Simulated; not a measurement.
How long does CCSDT(Q) take for Ga2AlH?

Ga2AlH has 4 atoms, and is taken here as neutral and with spin multiplicity 5, which need not be its ground state. A run at the CCSDT(Q)/cc-pVDZ level (77 basis functions) needed 2.6 min, on 1 thread of an Arm Neoverse V1. Every run below took under five minutes.

Neighbour distances: Ga–Ga 2.59 Å, Ga–Al 2.57 Å. No bond of normal length joins Ga2Al and H, which come within 1.92 Å. Single points, run with an electronic-structure code. Settings: cc-pVDZ (77 functions); unrestricted. Each one ran with 1 thread of an Arm Neoverse V1.

Method    Energy (hartree)  Correlation energy (hartree)  Wall time  Notes
PBE       −4091.82079       –                             34 s
revPBE    −4092.21194       –                             33 s
r²SCAN    −4092.48297       –                             76 s
HF        −4088.81422       –                             17 s
B3LYP     −4092.64769       –                             46 s
PBE0      −4091.91534       –                             30 s
ωB97M-V   −4092.28989       –                             2.1 min
B2PLYP    −4091.56825       –                             29 s       33 frozen orbitals
MP2       −4088.94344       −0.12921                      31 s       33 frozen orbitals
RPA@PBE   −4089.06369       −0.30199                      51 s       33 frozen orbitals
CCSD(T)   −4088.98958       −0.17536                      79 s       33 frozen orbitals
CCSDT(Q)  −4088.99298       −0.17876                      2.6 min    33 frozen orbitals

No ratio to PBE is drawn for the higher levels, because of different settings or searches for a lower state. CCSDT(Q) lies 3.40 millihartree below CCSD(T). The T1 diagnostic reaches 0.052, so coupled cluster is less dependable here than usual.

The CCSDT(Q) run was launched with:
    dft run in.yaml --threads 1 --pin off --events-out ev --progress --plain --max-ram 2393MiB

Times are wall-clock times, each measured once on a shared host, where other jobs can slow it. The program was a development build of December 2026, and later builds may differ in speed. Unless noted, its times include a search for a lower state from other starts. The results hold for the settings shown, and need not be converged.
